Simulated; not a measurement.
# How long does r²SCAN take for CH4AlO?

CH4AlO has 7 atoms, and is taken here as neutral and with spin multiplicity 2. A run at the r²SCAN-D4/def2-SVP level (66 basis functions) finished in 4.2 s, on 1 thread of an Intel Xeon at 2.5 GHz (Skylake/Cascade Lake). Every run below took under ten seconds.

Neighbour distances: Al–O 1.93 Å, Al–C 2.02 Å, C–O 1.21 Å, Al–H 1.54 Å. No bond of normal length joins CH2AlO, H and H, which come within 0.86 Å. Single points, computed with an electronic-structure code. Settings: unrestricted. Hardware for each run: 1 thread of an Intel Xeon at 2.5 GHz (Skylake/Cascade Lake).

| Method | Basis | Energy (hartree) | Wall time | Notes |
| --- | --- | --- | --- | --- |
| r²SCAN-D4 | def2-SVP (66 functions) | −357.77989 | 4.2 s | no search from other starts |
| HF | STO-3G (23 functions) | −352.43234 | 0.51 s |  |

No cost ratio is given, since the runs differ in settings.

The r²SCAN-D4/def2-SVP run was launched with `dft run input.yaml --threads 1 --pin off --max-ram 2610MiB --events-out events.jsonl --progress --plain --runs-dir runs`.

Times are wall-clock times, each measured once on a shared host, where other jobs can slow it. The times of the program are those of a development build of December 2026. Unless noted, its times include a search for a lower state from other starts. The results hold for the settings shown, and need not be converged.
